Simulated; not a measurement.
# C2F2LiO at 2 levels of theory: results, times and hardware

C2F2LiO has 6 atoms, and is taken here as neutral and with spin multiplicity 2. A run at the r²SCAN-D4/def2-SVP level (79 basis functions) needed 6.3 s, on 1 thread of an Arm Neoverse V1. Every run below took under ten seconds.

Neighbour distances include: C–F 1.34 Å, C–O 1.17 Å, C–C 1.28 Å, Li–F 1.58 to 1.89 Å. Single points, computed with an electronic-structure code. Settings: unrestricted. Each run used 1 thread of an Arm Neoverse V1.
- r²SCAN-D4 (def2-SVP, 79 functions; no search from other starts): 6.3 s; energy −358.12727 hartree
- HF (STO-3G, 30 functions): 1.7 s; energy −351.93196 hartree

No ratio is drawn from the two times, since the runs differ in settings. ⟨S²⟩ of the unrestricted determinant reaches 1.27, against 0.75 for a pure spin state.

The r²SCAN-D4/def2-SVP run was launched with `dft run input.yaml --threads 1 --pin off --max-ram 2610MiB --events-out events.jsonl --progress --plain --runs-dir runs`.

Each time is the wall time of a single run on a host shared with other jobs, which makes it rough. The times of the program are those of a development build of December 2026. Unless noted, its times include a search for a lower state from other starts. The results hold for the settings shown, and need not be converged.
